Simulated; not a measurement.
# The cost of calculations on CH3Cl3Hf

CH3Cl3Hf (SMILES [CH3][Hf]([Cl])([Cl])[Cl]) has 8 atoms, and is taken here as neutral and with spin multiplicity 1. A run at the CCSD(T)/def2-TZVPP level (255 basis functions) took 3.2 min, on 4 threads of an AMD EPYC 7B13 (Zen 3). Every run below took under five minutes.

Neighbour distances: Hf–Cl 2.33 Å, Hf–C 2.18 Å, C–H 1.10 Å. Single points, computed with an electronic-structure code. Settings: core potential. Each one ran with 4 threads of an AMD EPYC 7B13 (Zen 3).

| Method | Basis | Energy (hartree) | Correlation energy (hartree) | HOMO–LUMO gap (eV) | Dipole (D) | Wall time | Notes |
| --- | --- | --- | --- | --- | --- | --- | --- |
| BLYP-D4 | def2-TZVPP (255 functions) | −1468.80638 | – | 4.65 | – | 2.5 s |  |
| revPBE-D4 | def2-TZVPP (255 functions) | −1468.64476 | – | 4.69 | – | 2.5 s |  |
| B97M-V | def2-TZVPP (255 functions) | −1468.50571 | – | 5.31 | – | 9.0 s |  |
| r²SCAN-D4 | def2-TZVPP (255 functions) | −1468.76116 | – | 5.18 | 1.20 | 6.0 s | also forces |
| HSE06-D4 | def2-TZVPP (255 functions) | −1468.30921 | – | 6.10 | – | 4.4 s |  |
| PBE0-D4 | def2-TZVPP (255 functions) | −1468.33627 | – | 6.88 | – | 4.2 s |  |
| r²SCAN0-D4 | def2-TZVPP (255 functions) | −1468.70358 | – | 7.22 | – | 6.5 s |  |
| B2PLYP | def2-TZVPP (255 functions) | −1468.31698 | – | – | – | 6.0 s | 16 frozen orbitals |
| MP2 | def2-QZVPP (438 functions) | −1467.13782 | −1.17949 | – | – | 16 s | 16 frozen orbitals |
| RPA@PBE | def2-TZVPP (255 functions) | −1467.54462 | −1.69895 | – | – | 6.5 s | 16 frozen orbitals |
| CCSD(T) | def2-TZVPP (255 functions) | −1467.08007 | −1.16230 | – | – | 3.2 min | 16 frozen orbitals |

With matching settings and hardware, B2PLYP/def2-TZVPP took about 2.4 times as long as BLYP-D4/def2-TZVPP, RPA@PBE/def2-TZVPP about 2.6 times and CCSD(T)/def2-TZVPP about 76 times. No ratio to BLYP-D4/def2-TZVPP is drawn for r²SCAN-D4/def2-TZVPP or MP2/def2-QZVPP, since the runs differ in settings.

The CCSD(T)/def2-TZVPP run was launched with `dft run in.yaml --threads 4 --pin off --events-out ev --progress --plain --max-ram 10444MiB`.

Times are wall-clock times, each measured once on a host shared with other jobs, which makes it rough. The program was a development build of December 2026, and later builds may differ in speed. Unless noted, its times include a search for a lower state from other starts. Results belong to these settings; their convergence is not shown here.
